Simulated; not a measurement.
# C5H6O2 at 3 levels of theory: results, times and hardware

C5H6O2 (SMILES OC1=CC=C(O)C1) has 13 atoms, and is taken here as neutral and with spin multiplicity 1. A run at the CCSD(T)/def2-SVP level (128 basis functions) took 12 s, on 2 threads of an Intel Xeon 6975P-C (Granite Rapids). Every run below took under a minute.

Neighbour distances: C–O 1.36 Å, C–C 1.35 to 1.51 Å, O–H 0.96 to 0.97 Å, C–H 1.09 to 1.11 Å. Single points, run with an electronic-structure code. Each run used 2 threads of an Intel Xeon 6975P-C (Granite Rapids).

| Method | Basis | Energy (hartree) | Correlation energy (hartree) | Wall time | Notes |
| --- | --- | --- | --- | --- | --- |
| MP2 | def2-TZVPP (301 functions) | −343.91535 | −1.27129 | 9.3 s | 7 frozen orbitals |
| CCSD(T) | def2-SVP (128 functions) | −343.35409 | −1.10714 | 12 s | 7 frozen orbitals |

No ratio is drawn from the two times, since the runs differ in settings.

Another geometry was used too. Neighbour distances: C–O 1.36 Å, C–C 1.34 to 1.50 Å, O–H 0.96 Å, C–H 1.07 to 1.09 Å. Single point, computed with an electronic-structure code. Settings: def2-SVP (128 functions); no search from other starts. r²SCAN-D4 took 1.4 s on 2 threads of an Intel Xeon 6975P-C (Granite Rapids). Result: energy −344.10027 hartree, HOMO–LUMO gap 3.57 eV.

The CCSD(T)/def2-SVP run was launched with `dft run input.yaml --threads 2 --pin off --max-ram 5220MiB --events-out events.jsonl --progress --plain --runs-dir runs`.

Each time is the wall time of a single run on a shared host, where other jobs can slow it. The times of the program are those of a development build of December 2026. Unless noted, its times include a search for a lower state from other starts. The results hold for the settings shown, and need not be converged.
